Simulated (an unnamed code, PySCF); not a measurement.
What r²SCAN and CCSD(T) cost for C6H5ClN2

C6H5ClN2 (SMILES N=Cc1ccc(Cl)nc1) has 14 atoms, and is taken here as neutral and with spin multiplicity 1. A run at the CCSD(T)/def2-SVP level (155 basis functions) finished in 39 s in the unnamed code, on 4 threads of an Arm Neoverse V2.

Neighbour distances include: C–Cl 1.75 Å, C–N 1.27 to 1.33 Å, C–C 1.39 to 1.48 Å, N–H 1.03 Å. Single points, run with the unnamed code. Each one ran with 4 threads of an Arm Neoverse V2.

Method   Basis                       Energy (hartree)  Correlation energy (hartree)  Wall time  Notes
MP2      def2-TZVPP (360 functions)  −800.14764        −1.51883                      11 s       13 frozen orbitals
CCSD(T)  def2-SVP (155 functions)    −799.41867        −1.32911                      39 s       13 frozen orbitals

No cost ratio is given, since the runs differ in settings.

Another geometry was used too. Neighbour distances include: C–Cl 1.72 Å, C–N 1.26 to 1.32 Å, C–C 1.38 to 1.46 Å, N–H 1.02 Å. TDDFT calculation with polarisability, run with PySCF 2.14.0 (with in-house routines). Settings: def2-SVPD (227 functions); density fitting; PBE0 (6 singlets and 2 triplets). Result: lowest singlet excitation 4.39 eV, HOMO–LUMO gap 5.52 eV.

Another geometry was used too. Neighbour distances include: C–Cl 1.72 Å, C–N 1.26 to 1.32 Å, C–C 1.38 to 1.47 Å, N–H 1.02 Å. Single point, run with the unnamed code. Settings: def2-SVP (155 functions); no search from other starts. r²SCAN-D4 took 1.9 s on 4 threads of an Arm Neoverse V2. Result: energy −800.71287 hartree.

The CCSD(T)/def2-SVP run was launched with:
    dft run input.yaml --threads 4 --pin off --max-ram 7830MiB --events-out events.jsonl --progress --plain --runs-dir runs

Each time is the wall time of a single run on a host shared with other jobs, which makes it rough. The times of the unnamed code are those of a development build of December 2026. Unless noted, its times include a search for a lower state from other starts. Results belong to these settings; their convergence is not shown here.
